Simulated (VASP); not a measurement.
# Timings for YRh: PBE, HSE06 and more

The system is a crystal of composition YRh. A run at the HSE06 level (2 atoms, 3×3×3 k mesh) took 1.8 min in VASP, with 1 MPI rank on an Intel Xeon. Every run below took under five minutes.

Cell: 2 atoms, space group Fm-3m, edges of 3.860 Å, angles of 60°, 20.34 Å³ per atom. Single points, run with VASP 6.6.1. Settings: no spin polarisation.
- PBE (plane waves to 500 eV with PAW (Rh_pv, Y_sv); 6×6×6 mesh): 19 s with 1 MPI rank on an AMD EPYC (Zen 3); gap 0.64 eV, pressure 10.1 GPa
- revPBE (plane waves to 520 eV with PAW (Rh_pv, Y_sv); 6×6×6 mesh; also fields on a grid): 9.8 s with 1 MPI rank on an Intel Xeon 6975P-C (Granite Rapids); gap 0.64 eV, pressure 12.1 GPa
- HSE06 (plane waves to 400 eV with PAW (Rh_pv, Y_sv); 3×3×3 mesh): 1.8 min with 1 MPI rank on an Intel Xeon; gap 1.97 eV, pressure 6.4 GPa

No ratio to PBE is drawn for HSE06, since the runs differ in hardware and settings. The time of HSE06 includes a first step with PBE, which took 5.6 s.

Each step of the HSE06 run was launched with `mpirun -np 1 vasp_std > vasp.out`.

Each time is the wall time of a single run on a host shared with other jobs, which makes it rough. Gaps are read on the k mesh, which can miss the band edges. The results hold for the settings shown, and need not be converged.
